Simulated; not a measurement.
# Timings for Hg3O2: PBE, MP2 and more

Hg3O2 has 5 atoms, and is taken here as neutral and with spin multiplicity 1. A run at the MP2/def2-TZVP level (191 basis functions) finished in 31 s, on 4 threads of an Intel Xeon at 2.5 GHz, building on an earlier run. Every run below took under a minute.

Neighbour distances: Hg–O 1.95 to 2.17 Å. Single points, computed with an electronic-structure code. Settings: def2-TZVP (191 functions); no search from other starts; core potential; started from an earlier run. Each run used 4 threads of an Intel Xeon at 2.5 GHz.

| Method | Energy (hartree) | Correlation energy (hartree) | HOMO–LUMO gap (eV) | Dipole (D) | Wall time | Notes |
| --- | --- | --- | --- | --- | --- | --- |
| PBE-D4 | −610.86525 | – | 0.48 | 2.60 | 7.5 s | also forces |
| r²SCAN-D4 | −611.01699 | – | 0.50 | – | 9.1 s |  |
| B3LYP-D4 | −611.04330 | – | 1.03 | – | 11 s |  |
| HSE06-D4 | −610.68601 | – | 0.61 | – | 9.0 s |  |
| PBE0-D4 | −610.68990 | – | 1.16 | – | 9.5 s |  |
| MP2 | −609.07273 | −1.94700 | – | – | 31 s | 2 frozen orbitals |

No ratio to PBE-D4 is drawn for the higher levels, since the runs differ in settings.

The MP2 run was launched with `dft run in.yaml --threads 4 --pin off --events-out ev --progress --plain --max-ram 4787MiB`.

Each time is the wall time of a single run on a shared host, where other jobs can slow it. The times of the program are those of a development build of December 2026. Results belong to these settings; their convergence is not shown here.
